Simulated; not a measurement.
# C2H6AlB: results and run times by method

C2H6AlB has 10 atoms, and is taken here as neutral and with spin multiplicity 1. A run at the CCSD(T)/def2-TZVPP level (219 basis functions) finished in 23 s, on 2 threads of an AMD EPYC 9R45 (Zen 5). Every run below took under a minute.

Neighbour distances include: Al–C 1.98 Å, C–C 1.36 Å, B–C 1.51 Å, Al–H 1.59 Å. Single points, computed with an electronic-structure code. Settings: def2-TZVPP (219 functions). Each run used 2 threads of an AMD EPYC 9R45 (Zen 5).

| Method | Energy (hartree) | Correlation energy (hartree) | HOMO–LUMO gap (eV) | Wall time | Notes |
| --- | --- | --- | --- | --- | --- |
| PBE-D4 | −346.78955 | – | – | 1.1 s |  |
| r²SCAN-D4 | −346.98640 | – | – | 1.6 s |  |
| B3LYP-D4 | −347.13297 | – | – | 1.3 s |  |
| PBE0-D4 | −346.83334 | – | 5.36 | 1.4 s |  |
| ωB97M-V | −347.00524 | – | – | 3.6 s |  |
| CCSD(T) | −346.39806 | −0.57265 | – | 23 s | 8 frozen orbitals |

At the same numerical settings on the same kind of machine, r²SCAN-D4 took about 1.6 times as long as PBE-D4, ωB97M-V about 3.4 times and CCSD(T) about 22 times.

The CCSD(T) run was launched with `dft run in.yaml --threads 2 --pin off --events-out ev --progress --plain --max-ram 4352MiB`.

Times are wall-clock times, each measured once on a shared host, where other jobs can slow it. The times of the program are those of a development build of December 2026. Unless noted, its times include a search for a lower state from other starts. Results belong to these settings; their convergence is not shown here.
